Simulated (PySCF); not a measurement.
# The cost of calculations on C3H8N

C3H8N (SMILES C[CH-]NC) has 12 atoms, and is taken here with a charge of −1 and with spin multiplicity 1. A run at the ωB97X-D3(BJ)/ma-def2-TZVP level (188 basis functions) took 8.1 s in PySCF, on 1 thread of an Intel Xeon Platinum 8488C (Sapphire Rapids). Every run below took under ten seconds.

Neighbour distances: C–N 1.44 to 1.45 Å, C–C 1.52 Å, N–H 1.02 Å, C–H 1.11 to 1.13 Å. Single points, computed with PySCF 2.14.0 (with in-house routines). Settings: density fitting. Each run used 1 thread of an Intel Xeon Platinum 8488C (Sapphire Rapids).

| Method | Basis | Energy (hartree) | HOMO–LUMO gap (eV) | Wall time |
| --- | --- | --- | --- | --- |
| BP86-D3(BJ) | 6-311+G** (136 functions) | −173.86552 | 0.98 | 7.5 s |
| ωB97X-D3(BJ) | ma-def2-TZVP (188 functions) | −173.95066 | 4.87 | 8.1 s |

No cost ratio is given, since the runs differ in settings. The highest filled level lies above zero in at least one run, where the extra charge is then held only by the finite basis.

Each time is the wall time of a single run on a host shared with other jobs, which makes it rough. The results hold for the settings shown, and need not be converged.
